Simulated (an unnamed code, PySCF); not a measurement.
# C3H10B2OS at 4 levels of theory: results, times and hardware

C3H10B2OS (SMILES CBOBSCC) has 17 atoms, and is taken here as neutral and with spin multiplicity 1. A run at the CCSD(T)/def2-SVP level (152 basis functions) needed 57 s in the unnamed code, on 4 threads of an Arm Neoverse N1.

Neighbour distances include: C–S 1.84 Å, B–S 1.80 Å, B–O 1.34 to 1.35 Å, C–C 1.52 Å. Single points, run with the unnamed code. Hardware for each run: 4 threads of an Arm Neoverse N1.
- MP2 (def2-TZVPP, 368 functions; 11 frozen orbitals): 16 s; energy −642.55263 hartree, correlation energy −1.13549 hartree
- CCSD(T) (def2-SVP, 152 functions; 11 frozen orbitals): 57 s; energy −642.02952 hartree, correlation energy −1.02162 hartree

No ratio is drawn from the two times, since the runs differ in settings.

Another geometry was used too. Neighbour distances include: C–S 1.84 Å, B–S 1.81 Å, B–O 1.30 to 1.31 Å, C–C 1.52 Å. NMR calculation with field gradients, run with PySCF 2.14.0 (with in-house routines). Settings: pcSseg-1 (176 functions); density fitting; PBE0. Result: mean C shielding 168.7 ppm, mean H shielding 29.50 ppm, HOMO–LUMO gap 6.94 eV.

Neighbour distances include: C–S 1.84 Å, B–S 1.81 Å, B–O 1.30 to 1.31 Å, C–C 1.52 Å. Single point, run with the unnamed code. Settings: def2-SVP (152 functions); no search from other starts. r²SCAN-D4 took 3.6 s on 4 threads of an Arm Neoverse N1. Result: energy −643.08873 hartree.

The CCSD(T)/def2-SVP run was launched with `dft run input.yaml --threads 4 --pin off --max-ram 7830MiB --events-out events.jsonl --progress --plain --runs-dir runs`.

Times are wall-clock times, each measured once on a shared host, where other jobs can slow it. The times of the unnamed code are those of a development build of December 2026. Unless noted, its times include a search for a lower state from other starts. Results belong to these settings; their convergence is not shown here.
